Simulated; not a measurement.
# CH4FGeIn at 2 levels of theory: results, times and hardware

CH4FGeIn (SMILES [CH3][Ge-]([F])[InH+]) has 8 atoms, and is taken here as neutral and with spin multiplicity 1. A run at the r²SCAN-D4/def2-SVP level (106 basis functions) took 2.0 s, on 2 threads of an Intel Xeon Platinum 8488C (Sapphire Rapids).

Neighbour distances include: In–Ge 2.92 Å, Ge–F 1.87 Å, Ge–C 2.04 Å, In–H 1.98 Å. Single points, computed with an electronic-structure code. Each run used 2 threads of an Intel Xeon Platinum 8488C (Sapphire Rapids).
- r²SCAN-D4 (def2-SVP, 106 functions; no search from other starts; core potential): 2.0 s; energy −2407.11976 hartree, HOMO–LUMO gap 2.52 eV
- HF (STO-3G, 59 functions): 1.0 s; energy −7872.30425 hartree

No cost ratio is given, since the runs differ in settings.

The r²SCAN-D4/def2-SVP run was launched with `dft run input.yaml --threads 2 --pin off --max-ram 4350MiB --events-out events.jsonl --progress --plain --runs-dir runs`.

Each time is the wall time of a single run on a host shared with other jobs, which makes it rough. The times of the program are those of a development build of December 2026. Unless noted, its times include a search for a lower state from other starts. The results hold for the settings shown, and need not be converged.
